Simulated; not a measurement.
# C3H7BrSi2: results and run times by method

C3H7BrSi2 (SMILES C#CC[SiH]([SiH3])Br) has 13 atoms, and is taken here as neutral and with spin multiplicity 1. A run at the r²SCAN-D4/def2-SVP level (145 basis functions) took 2.3 s, on 4 threads of an Arm Neoverse V1. Every run below took under ten seconds.

Neighbour distances include: Si–Br 2.25 Å, Si–Si 2.32 Å, Si–C 1.92 Å, C–C 1.20 to 1.44 Å. Single points, computed with an electronic-structure code. Each run used 4 threads of an Arm Neoverse V1.

| Method | Basis | Energy (hartree) | Wall time | Notes |
| --- | --- | --- | --- | --- |
| r²SCAN-D4 | def2-SVP (145 functions) | −3270.92963 | 2.3 s | no search from other starts |
| HF | STO-3G (58 functions) | −3232.15470 | 0.24 s |  |

No cost ratio is given, since the runs differ in settings.

The r²SCAN-D4/def2-SVP run was launched with `dft run input.yaml --threads 4 --pin off --max-ram 7830MiB --events-out events.jsonl --progress --plain --runs-dir runs`.

Times are wall-clock times, each measured once on a shared host, where other jobs can slow it. The times of the program are those of a development build of December 2026. Unless noted, its times include a search for a lower state from other starts. Results belong to these settings; their convergence is not shown here.
